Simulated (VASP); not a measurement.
# The cost of calculations on Cu2Cd2F8

The system is a supercell of composition Cu2Cd2F8. A run at the r²SCAN level (12 atoms, 4×4×4 k mesh) took 39 min in VASP, with 1 MPI rank on an Intel Xeon (Emerald Rapids).

Cell: 12 atoms, edges of 5.350, 5.413 and 6.445 Å, angles of 64.9°, 67.3° and 90.9°, 12.69 Å³ per atom. Single points with forces and stress, computed with VASP 6.6.1.

| Method | Basis | k mesh | Gap (eV) | Pressure (GPa) | Largest force (eV/Å) | Net moment (μB) | Wall time | Hardware | Notes |
| --- | --- | --- | --- | --- | --- | --- | --- | --- | --- |
| PBE+U | PAW (Cd, Cu, F), 520 eV | 4×4×4 shifted | – | 14.0 | 13.889 | 0.22 | 20 min | 1 MPI rank, AMD EPYC (Zen 5) | U = 3.43 eV on Cu; spin-polarised; also populations and fields on a grid |
| r²SCAN | PAW (Cd, Cu, F), 580 eV | 4×4×4 | none | 8.9 | 14.160 | – | 39 min | 1 MPI rank, Intel Xeon (Emerald Rapids) | no spin polarisation |

No cost ratio is given, since the runs differ in hardware and settings. The forces show that the atoms are well away from equilibrium. The time of r²SCAN includes a first step with PBE, which took 18 min.

Each step of the r²SCAN run was launched with `mpirun -np 1 vasp_std > vasp.out`.

Each time is the wall time of a single run on a shared host, where other jobs can slow it. The results hold for the settings shown, and need not be converged.
